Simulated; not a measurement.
# What PBE and CCSD(T) cost for CH3LiMg

CH3LiMg (SMILES [Li][Mg][CH3]) has 6 atoms, and is taken here as neutral and with spin multiplicity 1. A run at the CCSD(T)/def2-TZVPP level (124 basis functions) took 9.0 s, on 2 threads of an Arm Neoverse V1.

Neighbour distances: Mg–C 2.11 Å, Li–Mg 2.80 Å, C–H 1.10 Å. Single points, computed with an electronic-structure code. Settings: def2-TZVPP (124 functions). Each run used 2 threads of an Arm Neoverse V1.
- PBE-D4: 1.1 s; energy −247.29192 hartree
- r²SCAN-D4: 2.2 s; energy −247.43475 hartree
- B3LYP-D4: 1.4 s; energy −247.53564 hartree
- PBE0-D4: 1.1 s; energy −247.32235 hartree, HOMO–LUMO gap 3.14 eV
- ωB97M-V: 4.7 s; energy −247.44408 hartree
- CCSD(T) (2 frozen orbitals): 9.0 s; energy −247.13019 hartree, correlation energy −0.46862 hartree

With matching settings and hardware, r²SCAN-D4 took about 1.9 times as long as PBE-D4, ωB97M-V about 4.1 times and CCSD(T) about 7.8 times.

The CCSD(T) run was launched with `dft run in.yaml --threads 2 --pin off --events-out ev --progress --plain --max-ram 4352MiB`.

Times are wall-clock times, each measured once on a shared host, where other jobs can slow it. The program was a development build of December 2026, and later builds may differ in speed. Unless noted, its times include a search for a lower state from other starts. The results hold for the settings shown, and need not be converged.
